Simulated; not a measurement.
# Al2H4Se: results and run times by method

Al2H4Se (SMILES [AlH2][Se][AlH2]) has 7 atoms, and is taken here as neutral and with spin multiplicity 1. A run at the CCSD(T)/def2-TZVPP level (188 basis functions) took 48 s, on 2 threads of an Arm Neoverse V1. Every run below took under five minutes.

Neighbour distances: Al–Se 2.32 Å, Al–H 1.58 Å. Single points, computed with an electronic-structure code. Settings: def2-TZVPP (188 functions). Hardware for each run: 2 threads of an Arm Neoverse V1.

| Method | Energy (hartree) | Correlation energy (hartree) | HOMO–LUMO gap (eV) | Wall time | Notes |
| --- | --- | --- | --- | --- | --- |
| PBE-D4 | −2888.24412 | – | – | 2.1 s |  |
| r²SCAN-D4 | −2888.82029 | – | – | 4.7 s |  |
| B3LYP-D4 | −2888.98344 | – | – | 3.2 s |  |
| PBE0-D4 | −2888.37356 | – | 6.00 | 3.4 s |  |
| ωB97M-V | −2888.70729 | – | – | 12 s |  |
| CCSD(T) | −2886.57577 | −0.48256 | – | 48 s | 19 frozen orbitals |

With matching settings and hardware, r²SCAN-D4 took about 2.2 times as long as PBE-D4, ωB97M-V about 5.4 times and CCSD(T) about 22 times.

Neighbour distances at the start: Al–Se 2.31 Å, Al–H 1.54 Å. Geometry optimisations, computed with an electronic-structure code.

| Method | Basis | Energy (hartree) | Dipole (D) | Wall time | Hardware |
| --- | --- | --- | --- | --- | --- |
| r²SCAN-D4 | def2-mTZVP (92 functions) | −2888.80172 | 1.03 | 34 s | 2 threads, Intel Xeon Platinum 8488C (Sapphire Rapids) |
| PBE0-D4 | def2-TZVP (146 functions) | −2888.37279 | 0.75 | 83 s | 2 threads, Arm Neoverse V1 |

No ratio is drawn from the two times, since the runs differ in hardware and settings.

The CCSD(T)/def2-TZVPP run was launched with `dft run in.yaml --threads 2 --pin off --events-out ev --progress --plain --max-ram 4352MiB`.

Each time is the wall time of a single run on a shared host, where other jobs can slow it. The times of the program are those of a development build of December 2026. Unless noted, its times include a search for a lower state from other starts. Results belong to these settings; their convergence is not shown here.
